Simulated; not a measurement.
N4H15O: results and run times by method

N4H15O (SMILES N.N.N.O.[NH4+]) has 20 atoms, and is taken here with a charge of +1 and with spin multiplicity 1. A geometry optimisation at the PBE0-D4/def2-TZVP level (245 basis functions) needed 3.0 min, on 4 threads of an Intel Xeon at 2.5 GHz (Skylake/Cascade Lake).

Neighbour distances at the start: O–H 0.97 Å, N–H 1.03 to 1.07 Å. No bond of normal length joins its 5 pieces, which come within 1.80 Å. Geometry optimisations, run with an electronic-structure code. Each one ran with 4 threads of an Intel Xeon at 2.5 GHz (Skylake/Cascade Lake).

Method   Basis                      Energy (hartree)  Wall time
PBE-D4   def2-SVP (145 functions)   −302.51285        90 s
HF       6-31G* (105 functions)     −301.21658        50 s
PBE0-D4  def2-TZVP (245 functions)  −302.90145        3.0 min

No ratio to PBE-D4/def2-SVP is drawn for PBE0-D4/def2-TZVP, since the runs differ in settings.

The PBE0-D4/def2-TZVP run was launched with:
    dft run input.yaml --threads 4 --pin off --max-ram 10240MiB --backend cpu --events-out ev --progress --plain --runs-dir out

Times are wall-clock times, each measured once on a shared host, where other jobs can slow it. The times of the program are those of a development build of December 2026. Unless noted, its times include a search for a lower state from other starts. Results belong to these settings; their convergence is not shown here.
